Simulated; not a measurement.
# Timings for Cd4TeS3: PBE, r²SCAN and more

The system is a crystal of composition Cd4TeS3. A relaxation of cell and atoms at the r²SCAN level (8 atoms, 6×6×4 k mesh) took 1.8 min, on 4 threads of an Intel Xeon Platinum 8488C (Sapphire Rapids). Every run below took under five minutes.

Starting cell: 8 atoms, space group Cm, edges of 4.282, 7.416 and 7.416 Å, angles of 99.6°, 90° and 106.8°, 27.76 Å³ per atom. Relaxations of cell and atoms, computed with an electronic-structure code. Settings: a 6×6×4 k mesh; no spin polarisation. Each run used 4 threads of an Intel Xeon Platinum 8488C (Sapphire Rapids).
- PBE (plane waves to 420 eV with PAW): 46 s; relaxed volume 28.31 Å³/atom, gap 0.36 eV
- PBEsol (plane waves to 420 eV with PAW): 51 s; relaxed volume 26.81 Å³/atom, gap 0.33 eV
- r²SCAN (plane waves to 500 eV with PAW): 1.8 min; relaxed volume 27.59 Å³/atom, gap 0.82 eV

No ratio to PBE is drawn for r²SCAN, since the runs differ in settings.

The r²SCAN run was launched with `dft run input.yaml --threads 4 --pin off --max-ram 10240MiB --backend cpu --events-out ev --progress --plain --runs-dir out`.

Times are wall-clock times, each measured once on a host shared with other jobs, which makes it rough. The program was a development build of December 2026, and later builds may differ in speed. Gaps are read on the k mesh, which can miss the band edges. The results hold for the settings shown, and need not be converged.
